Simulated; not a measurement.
The cost of calculations on BNHOClF

BNHOClF (SMILES [NH]OB(F)Cl) has 6 atoms, and is taken here as neutral and with spin multiplicity 2. A run at the CCSD(T)/def2-SVP level (79 basis functions) took 40 s, on 1 thread of an AMD EPYC (Zen 3). Every run below took under a minute.

Neighbour distances include: B–Cl 1.74 Å, N–O 1.37 Å, B–F 1.31 Å, B–O 1.37 Å. Single points, computed with an electronic-structure code. Settings: unrestricted. Each run used 1 thread of an AMD EPYC (Zen 3).

Method   Basis                       Energy (hartree)  Correlation energy (hartree)  Wall time  Notes
MP2      def2-TZVPP (180 functions)  −714.63686        −0.92822                      16 s       9 frozen orbitals
CCSD(T)  def2-SVP (79 functions)     −713.99909        −0.76002                      40 s       9 frozen orbitals

No cost ratio is given, since the runs differ in settings.

Another geometry was used too. Neighbour distances include: B–Cl 1.73 Å, N–O 1.33 Å, B–F 1.32 Å, B–O 1.35 Å. Single point, computed with an electronic-structure code. Settings: def2-SVP (79 functions); unrestricted; no search from other starts. r²SCAN-D4 took 7.2 s on 1 thread of an AMD EPYC (Zen 3). Result: energy −715.02017 hartree.

The CCSD(T)/def2-SVP run was launched with:
    dft run input.yaml --threads 1 --pin off --max-ram 2610MiB --events-out events.jsonl --progress --plain --runs-dir runs

Each time is the wall time of a single run on a host shared with other jobs, which makes it rough. The times of the program are those of a development build of December 2026. Unless noted, its times include a search for a lower state from other starts. Results belong to these settings; their convergence is not shown here.
